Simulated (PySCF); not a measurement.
What B3LYP and PBE0 cost for C3H5NSi2

C3H5NSi2 (SMILES N#C[SiH2]C#C[SiH3]) has 11 atoms, and is taken here as neutral and with spin multiplicity 1. A TDDFT calculation at the PBE0/def2-SVPD level (168 basis functions) took 12 s in PySCF, on 1 thread of an Intel Xeon 6975P-C (Granite Rapids). Every run below took under a minute.

Neighbour distances: Si–C 1.85 to 1.87 Å, C–N 1.15 Å, C–C 1.21 Å, Si–H 1.46 Å. TDDFT calculation with polarisability, run with PySCF 2.14.0 (with in-house routines). Settings: def2-SVPD (168 functions); density fitting. PBE0 (6 singlets and 2 triplets) took 12 s on 1 thread of an Intel Xeon 6975P-C (Granite Rapids). Result: lowest singlet excitation 5.58 eV, HOMO–LUMO gap 7.46 eV.

Another geometry was used too. Neighbour distances: Si–C 1.82 to 1.86 Å, C–N 1.16 Å, C–C 1.22 Å, Si–H 1.49 Å. TDDFT calculation with polarisability, run with PySCF 2.14.0 (with in-house routines). Settings: def2-SVPD (168 functions); density fitting; continuum solvent, dichloromethane. B3LYP (6 singlets) took 36 s on 1 thread of an Intel Xeon at 2.5 GHz. Result: lowest singlet excitation 5.39 eV, HOMO–LUMO gap 6.81 eV.

Each time is the wall time of a single run on a host shared with other jobs, which makes it rough. Results belong to these settings; their convergence is not shown here.
